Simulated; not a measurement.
# How long does CCSD(T) take for CH6SSiSn?

CH6SSiSn (SMILES C1[SiH2][SnH2][S]1) has 10 atoms, and is taken here as neutral and with spin multiplicity 1. A run at the CCSD(T)/def2-TZVPP level (249 basis functions) took 3.6 min, on 4 threads of an Arm Neoverse V1.

Neighbour distances include: Sn–S 2.44 Å, Sn–Si 2.54 Å, C–S 1.84 Å, Si–C 1.89 Å. Single points, run with an electronic-structure code. Settings: core potential. Each one ran with 4 threads of an Arm Neoverse V1.

| Method | Basis | Energy (hartree) | Correlation energy (hartree) | HOMO–LUMO gap (eV) | Dipole (D) | Wall time | Notes |
| --- | --- | --- | --- | --- | --- | --- | --- |
| PBE-D4 | def2-TZVPP (249 functions) | −943.36438 | – | 3.76 | 1.76 | 3.3 s | also forces |
| r²SCAN-D4 | def2-TZVPP (249 functions) | −943.74306 | – | 4.25 | 1.91 | 7.0 s | also forces |
| B3LYP-D4 | def2-TZVPP (249 functions) | −943.86977 | – | 5.20 | 1.94 | 7.0 s | also forces |
| PBE0-D4 | def2-TZVPP (249 functions) | −943.44411 | – | 5.65 | – | 4.3 s |  |
| ωB97X-V | def2-TZVPP (249 functions) | −943.60469 | – | 9.75 | – | 11 s |  |
| B2PLYP | def2-TZVPP (249 functions) | −943.23671 | – | – | – | 8.0 s | 15 frozen orbitals |
| MP2 | def2-QZVPP (459 functions) | −942.28200 | −1.04740 | – | – | 26 s | 15 frozen orbitals |
| CCSD(T) | def2-TZVPP (249 functions) | −942.08544 | −0.87453 | – | – | 3.6 min | 15 frozen orbitals |

At the same numerical settings on the same kind of machine, r²SCAN-D4/def2-TZVPP took about 2.1 times as long as PBE-D4/def2-TZVPP, and B3LYP-D4/def2-TZVPP about 2.1 times. No ratio to PBE-D4/def2-TZVPP is drawn for the other higher levels, since the runs differ in settings.

The CCSD(T)/def2-TZVPP run was launched with `dft run in.yaml --threads 4 --pin off --events-out ev --progress --plain --max-ram 10444MiB`.

Times are wall-clock times, each measured once on a host shared with other jobs, which makes it rough. The program was a development build of December 2026, and later builds may differ in speed. Unless noted, its times include a search for a lower state from other starts. The results hold for the settings shown, and need not be converged.
